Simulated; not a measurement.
# What BLYP and CCSD(T) cost for CH4AlFO

CH4AlFO has 8 atoms, and is taken here as neutral and with spin multiplicity 1. A run at the CCSD(T)/def2-TZVPP level (191 basis functions) finished in 19 s, on 2 threads of an AMD EPYC 9B45 (Zen 5).

Neighbour distances include: Al–F 1.66 Å, Al–O 1.94 Å, Al–C 1.93 Å, C–O 1.53 Å. Single points, run with an electronic-structure code. Each one ran with 2 threads of an AMD EPYC 9B45 (Zen 5).

| Method | Basis | Energy (hartree) | Correlation energy (hartree) | HOMO–LUMO gap (eV) | Dipole (D) | Wall time | Notes |
| --- | --- | --- | --- | --- | --- | --- | --- |
| BLYP-D4 | def2-TZVPP (191 functions) | −458.14611 | – | 5.18 | – | 0.80 s |  |
| revPBE-D4 | def2-TZVPP (191 functions) | −458.05794 | – | 5.28 | – | 0.75 s |  |
| B97M-V | def2-TZVPP (191 functions) | −458.05811 | – | 5.89 | – | 3.0 s |  |
| r²SCAN-D4 | def2-TZVPP (191 functions) | −458.04541 | – | 6.09 | 2.86 | 1.8 s | also forces |
| HSE06-D4 | def2-TZVPP (191 functions) | −457.81819 | – | 6.76 | – | 1.1 s |  |
| PBE0-D4 | def2-TZVPP (191 functions) | −457.83446 | – | 7.54 | – | 1.1 s |  |
| r²SCANh-D4 | def2-TZVPP (191 functions) | −458.03147 | – | 6.89 | – | 1.6 s |  |
| PBE-QIDH | def2-TZVPP (191 functions) | −457.71856 | – | – | – | 1.9 s | 8 frozen orbitals |
| MP2 | def2-QZVPP (361 functions) | −457.40784 | −0.80808 | – | – | 7.0 s | 8 frozen orbitals |
| RPA@PBE | def2-TZVPP (191 functions) | −457.71723 | −1.18389 | – | – | 1.6 s | 8 frozen orbitals |
| CCSD(T) | def2-TZVPP (191 functions) | −457.37581 | −0.79402 | – | – | 19 s | 8 frozen orbitals |

On like hardware and at like settings, PBE-QIDH/def2-TZVPP took about 0.66 times as long as B97M-V/def2-TZVPP, RPA@PBE/def2-TZVPP about 0.56 times and CCSD(T)/def2-TZVPP about 6.3 times. A ratio under one can come from fewer iterations or a quieter host. No ratio to B97M-V/def2-TZVPP is drawn for MP2/def2-QZVPP, since the runs differ in settings.

The CCSD(T)/def2-TZVPP run was launched with `dft run in.yaml --threads 2 --pin off --events-out ev --progress --plain --max-ram 4352MiB`.

Each time is the wall time of a single run on a host shared with other jobs, which makes it rough. The program was a development build of December 2026, and later builds may differ in speed. Unless noted, its times include a search for a lower state from other starts. The results hold for the settings shown, and need not be converged.
